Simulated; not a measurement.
# The cost of calculations on PtS2

PtS2 has 3 atoms, and is taken here as neutral and with spin multiplicity 3, which need not be its ground state. A run at the PBE0-D4/def2-TZVP level (114 basis functions) finished in 2.2 s, on 4 threads of an Arm Neoverse V2. Every run below took under ten seconds.

Neighbour distances: Pt–S 2.22 Å, S–S 1.95 Å. Single points, computed with an electronic-structure code. Settings: def2-TZVP (114 functions); unrestricted; no search from other starts; core potential. Each one ran with 4 threads of an Arm Neoverse V2.
- PBE-D4 (started from an earlier run): 1.5 s; energy −915.46811 hartree
- r²SCAN-D4 (started from an earlier run): 4.6 s; energy −915.74881 hartree
- PBE0-D4: 2.2 s; energy −915.46523 hartree

No ratio to PBE-D4 is drawn for r²SCAN-D4 or PBE0-D4, because of different settings or a start from an earlier run.

The PBE0-D4 run was launched with `dft run in.yaml --threads 4 --pin off --events-out ev --progress --plain --max-ram 3916MiB`.

Each time is the wall time of a single run on a host shared with other jobs, which makes it rough. The program was a development build of December 2026, and later builds may differ in speed. Results belong to these settings; their convergence is not shown here.
